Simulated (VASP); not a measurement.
# Timings for Mg6O7: PBE and r²SCAN

The system is a slab of composition Mg6O7. A run at the r²SCAN level (13 atoms, 9×9×1 k mesh) took 10 min in VASP, with 1 MPI rank on an Intel Xeon Platinum 8488C (Sapphire Rapids).

Cell: 13 atoms, edges of 3.008, 3.008 and 29.736 Å, angles of 90°, 90° and 120°. Single point with forces, stress and fields on a grid, computed with VASP 6.6.1. Settings: plane waves to 520 eV with PAW (Mg, O); a 9×9×1 k mesh; no spin polarisation. PBE took 3.6 min with 1 MPI rank on an Intel Xeon Platinum 8488C (Sapphire Rapids). Result: no gap, largest force 1.087 eV/Å.

The forces show that the atoms are well away from equilibrium.

Another structure of this composition: 13 atoms, edges of 2.973, 2.973 and 29.564 Å, angles of 90°, 90° and 120°. Single point with forces and stress, computed with VASP 6.6.1. Settings: plane waves to 520 eV with PAW (Mg, O); a 9×9×1 k mesh; no spin polarisation. r²SCAN took 10 min with 1 MPI rank on an Intel Xeon Platinum 8488C (Sapphire Rapids). Result: no gap, largest force 1.015 eV/Å.

The forces show that the atoms are well away from equilibrium. The time of r²SCAN includes a first step with PBE, which took 1.9 min.

Each step of the r²SCAN run was launched with `mpirun -np 1 vasp_std > vasp.out`.

Times are wall-clock times, each measured once on a shared host, where other jobs can slow it. The results hold for the settings shown, and need not be converged.
